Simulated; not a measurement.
# How long does HSE06 take for TlAlF4?

The system is a crystal of composition TlAlF4. A run at the HSE06 level (6 atoms, 4×4×2 k mesh) finished in 19 s, on 4 threads of an Arm Neoverse N1.

Cell: 6 atoms, space group P4/mmm, edges of 3.632, 3.632 and 6.247 Å, angles of 90°, 13.73 Å³ per atom. Single points with forces and stress, run with an electronic-structure code. Settings: no spin polarisation.
- PBE (plane waves to 420 eV with PAW; 8×8×4 mesh; also bands on a path): 4.0 s on 2 threads of an Arm Neoverse V1; gap 4.28 eV, pressure 5.6 GPa, largest force 0.233 eV/Å
- r²SCAN (plane waves to 500 eV with PAW; 8×8×4 mesh; also bands on a path): 9.3 s on 2 threads of an Arm Neoverse V1; gap 4.75 eV, pressure 1.2 GPa, largest force 0.028 eV/Å
- HSE06 (plane waves to 420 eV with PAW; 4×4×2 mesh; also fields on a grid): 19 s on 4 threads of an Arm Neoverse N1; gap 5.47 eV, pressure 2.7 GPa, largest force 0.179 eV/Å

No ratio to PBE is drawn for r²SCAN or HSE06, since the runs differ in hardware or settings.

The HSE06 run was launched with `dft run input.yaml --threads 4 --pin off --max-ram 4608MiB --backend cpu --events-out ev --progress --plain --runs-dir out`.

Times are wall-clock times, each measured once on a shared host, where other jobs can slow it. The times of the program are those of a development build of December 2026. Gaps are read on the k mesh, which can miss the band edges. The results hold for the settings shown, and need not be converged.
